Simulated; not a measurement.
# How long does BHLYP take for C3H4OZn?

C3H4OZn (SMILES C[C]1=[C](O)[Zn]1) has 9 atoms, and is taken here as neutral and with spin multiplicity 1. A geometry optimisation at the BHLYP-D4/def2-SVP level (107 basis functions) took 41 s, on 2 threads of an AMD EPYC 9R45 (Zen 5). Every run below took under a minute.

Neighbour distances at the start include: Zn–C 2.00 to 2.03 Å, C–O 1.43 Å, C–C 1.30 to 1.49 Å, O–H 1.04 Å. Geometry optimisations, computed with an electronic-structure code. Settings: def2-SVP (107 functions).

| Method | Energy (hartree) | Dipole (D) | Wall time | Hardware |
| --- | --- | --- | --- | --- |
| PBE-D4 | −1970.35631 | 1.38 | 41 s | 4 threads, Arm Neoverse V2 |
| BHLYP-D4 | −1970.71624 | 1.78 | 41 s | 2 threads, AMD EPYC 9R45 (Zen 5) |

No cost ratio is given, since the runs differ in hardware and settings.

The BHLYP-D4 run was launched with `dft run input.yaml --threads 2 --pin off --max-ram 3072MiB --backend cpu --events-out ev --progress --plain --runs-dir out`.

Times are wall-clock times, each measured once on a host shared with other jobs, which makes it rough. The times of the program are those of a development build of December 2026. Unless noted, its times include a search for a lower state from other starts. The results hold for the settings shown, and need not be converged.
